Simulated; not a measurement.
# What r²SCAN50 and ωB97M-V cost for C7H9FeO4P

C7H9FeO4P has 22 atoms, and is taken here with a charge of −1 and with spin multiplicity 2. A run at the ωB97M-V/def2-mTZVPP level (334 basis functions) took 20 s, on one NVIDIA H100 GPU and 11 threads of an AMD EPYC 7R13 (Zen 3).

Neighbour distances include: Fe–P 2.21 Å, Fe–C 1.77 to 1.78 Å, C–P 1.82 Å, C–O 1.14 Å. Single points, run with an electronic-structure code. Settings: unrestricted; density fitting. Hardware for each run: one NVIDIA H100 GPU and 11 threads of an AMD EPYC 7R13 (Zen 3).
- r²SCAN50 (pcseg-2, 546 functions): 6.0 s; energy −2177.77590 hartree
- ωB97M-V (def2-mTZVPP, 334 functions; also forces): 20 s; energy −2178.11824 hartree

No cost ratio is given, since the runs differ in settings. ⟨S²⟩ of the unrestricted determinant reaches 1.55, against 0.75 for a pure spin state.

The ωB97M-V/def2-mTZVPP run was launched with `dft run in.yaml --threads 11 --pin off --events-out ev --progress --plain --max-ram 110592MiB --backend cuda --devices 0, --max-vram 75GiB`.

Times are wall-clock times, each measured once on a host shared with other jobs, which makes it rough. The times of the program are those of a development build of December 2026. Unless noted, its times include a search for a lower state from other starts. The results hold for the settings shown, and need not be converged.
